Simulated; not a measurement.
# What BLYP and MP2 cost for C3H5N

C3H5N (SMILES CC=C=N) has 9 atoms, and is taken here as neutral and with spin multiplicity 3, which need not be its ground state. A run at the MP2/def2-SVPD level (120 basis functions) took 13 s, on 1 thread of an Arm Neoverse V2.

Neighbour distances: C–N 1.22 Å, C–C 1.31 to 1.50 Å, N–H 1.02 Å, C–H 1.09 Å. Single points, run with an electronic-structure code. Settings: unrestricted. Each one ran with 1 thread of an Arm Neoverse V2.
- BLYP (def2-SVPD, 120 functions): 14 s; energy −171.69648 hartree
- revPBE (def2-SVPD, 120 functions): 14 s; energy −171.72429 hartree
- HF (def2-SVPD, 120 functions): 13 s; energy −170.65570 hartree
- B3LYP (6-31G*, 70 functions): 9.6 s; energy −171.87633 hartree
- MP2 (def2-SVPD, 120 functions; 4 frozen orbitals): 13 s; energy −171.21074 hartree, correlation energy −0.55504 hartree

No ratio to BLYP/def2-SVPD is drawn for B3LYP/6-31G* or MP2/def2-SVPD, because of different settings or searches for a lower state.

The MP2/def2-SVPD run was launched with `dft run molecule.yaml --threads 1 --pin off --max-ram 2610MiB --events-out events.jsonl --progress --plain --runs-dir runs`.

Each time is the wall time of a single run on a host shared with other jobs, which makes it rough. The times of the program are those of a development build of December 2026. Unless noted, its times include a search for a lower state from other starts. The results hold for the settings shown, and need not be converged.
